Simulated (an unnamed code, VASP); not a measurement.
# Timings for LiTaGeO5: PBE and r²SCAN

The system is a periodic cell of composition LiTaGeO5. A run at the r²SCAN level (32 atoms, 3×3×3 k mesh) finished in 92 s in the unnamed code, on 1 thread of an Intel Xeon 6975P-C (Granite Rapids).

Cell: 32 atoms, space group P2_1/c, edges of 7.581, 8.036 and 7.535 Å, angles of 90°, 119.6° and 90°, 12.47 Å³ per atom. Single points with forces, stress, populations, fields on a grid and field gradients, computed with the unnamed code. Settings: a 3×3×3 k mesh; no spin polarisation. Hardware for each run: 1 thread of an Intel Xeon 6975P-C (Granite Rapids).

| Method | Basis | Gap (eV) | Pressure (GPa) | Largest force (eV/Å) | Wall time |
| --- | --- | --- | --- | --- | --- |
| PBE | PAW, 420 eV | 4.19 | 6.4 | 0.352 | 45 s |
| r²SCAN | PAW, 500 eV | 4.64 | 0.9 | 0.191 | 92 s |

No ratio is drawn from the two times, since the runs differ in settings.

The cell is the same as above. Single point with forces, stress and field gradients, run with VASP 6.6.1. Settings: plane waves to 720 eV with PAW (Ge_d, Li_sv, O, Ta_pv); a 3×3×3 k mesh; no spin polarisation; r²SCAN. Result: gap 4.62 eV, pressure 1.6 GPa, largest force 0.281 eV/Å.

The r²SCAN (unnamed code) run was launched with `dft run input.yaml --threads 1 --pin off --max-ram 2560MiB --backend cpu --events-out ev --progress --plain --runs-dir out`.

Times are wall-clock times, each measured once on a shared host, where other jobs can slow it. The unnamed code was a development build of December 2026, and later builds may differ in speed. Gaps are read on the k mesh, which can miss the band edges. The results hold for the settings shown, and need not be converged.
